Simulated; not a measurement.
# The cost of calculations on Mg5S4I2

Mg5S4I2 has 11 atoms, and is taken here as neutral and with spin multiplicity 1. A run at the RPA@PBE/def2-SVP level (214 basis functions) took 19 s, on 4 threads of an Arm Neoverse V1, building on an earlier run. Every run below took under a minute.

Neighbour distances: Mg–I 2.58 to 2.92 Å, Mg–S 2.30 to 2.63 Å, Mg–Mg 2.87 to 3.51 Å. Single points, run with an electronic-structure code. Settings: no search from other starts. Each run used 4 threads of an Arm Neoverse V1.
- PBE-D4 (def2-SVP, 214 functions; core potential; started from an earlier run): 8.5 s; energy −3187.03888 hartree, HOMO–LUMO gap 2.11 eV
- r²SCAN-D4 (def2-TZVP, 408 functions; core potential; started from an earlier run): 44 s; energy −3189.28461 hartree, HOMO–LUMO gap 2.69 eV
- HF (STO-3G, 135 functions): 3.1 s; energy −16260.29719 hartree, HOMO–LUMO gap 10.64 eV
- PBE0-D4 (def2-SVP, 214 functions; core potential; started from an earlier run): 16 s; energy −3187.32830 hartree, HOMO–LUMO gap 3.81 eV
- MP2 (def2-SVP, 214 functions; 33 frozen orbitals; core potential; started from an earlier run): 12 s; energy −3182.20460 hartree, correlation energy −0.92856 hartree
- RPA@PBE (def2-SVP, 214 functions; 33 frozen orbitals; core potential; started from an earlier run): 19 s; energy −3182.69534 hartree, correlation energy −1.50551 hartree

No ratio to PBE-D4/def2-SVP is drawn for the higher levels, because of different settings or a start from an earlier run.

The RPA@PBE/def2-SVP run was launched with `dft run in.yaml --threads 4 --pin off --events-out ev --progress --plain --max-ram 6963MiB`.

Each time is the wall time of a single run on a shared host, where other jobs can slow it. The program was a development build of December 2026, and later builds may differ in speed. The results hold for the settings shown, and need not be converged.
